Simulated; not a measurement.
# What PBE and HSE06 cost for In4Sb3As

The system is a crystal of composition In4Sb3As. A run at the HSE06 level (8 atoms, 4×2×2 k mesh) finished in 3.7 min, on 4 threads of an Arm Neoverse V2. Every run below took under five minutes.

Cell: 8 atoms, space group Amm2, edges of 4.562, 7.894 and 7.894 Å, angles of 70.6°, 90° and 90°, 33.52 Å³ per atom. Single points with forces, stress and bands on a path, computed with an electronic-structure code. Settings: no spin polarisation. Hardware for each run: 4 threads of an Arm Neoverse V2.

| Method | Basis | k mesh | Gap (eV) | Pressure (GPa) | Largest force (eV/Å) | Wall time | Notes |
| --- | --- | --- | --- | --- | --- | --- | --- |
| PBE | PAW, 420 eV | 6×4×4 | none | 1.5 | 0.023 | 45 s | also fields on a grid |
| r²SCAN | PAW, 500 eV | 6×4×4 | none | 0.0 | 0.001 | 42 s |  |
| HSE06 | PAW, 420 eV | 4×2×2 | none | 0.1 | 0.139 | 3.7 min |  |

No ratio to PBE is drawn for r²SCAN or HSE06, since the runs differ in settings.

Starting cell: 8 atoms, space group Amm2, edges of 4.619, 7.988 and 7.988 Å, angles of 70.6°, 90° and 90°, 34.76 Å³ per atom. Relaxation of cell and atoms, computed with an electronic-structure code. Settings: plane waves to 500 eV with PAW; a 6×4×4 k mesh; no spin polarisation. r²SCAN took 2.8 min on 4 threads of an Arm Neoverse V2. Result: relaxed volume 33.52 Å³/atom, gap 0.02 eV.

The HSE06 run was launched with `dft run input.yaml --threads 4 --pin off --max-ram 6451MiB --backend cpu --events-out ev --progress --plain --runs-dir out`.

Times are wall-clock times, each measured once on a host shared with other jobs, which makes it rough. The times of the program are those of a development build of December 2026. Gaps are read on the k mesh, which can miss the band edges. The results hold for the settings shown, and need not be converged.
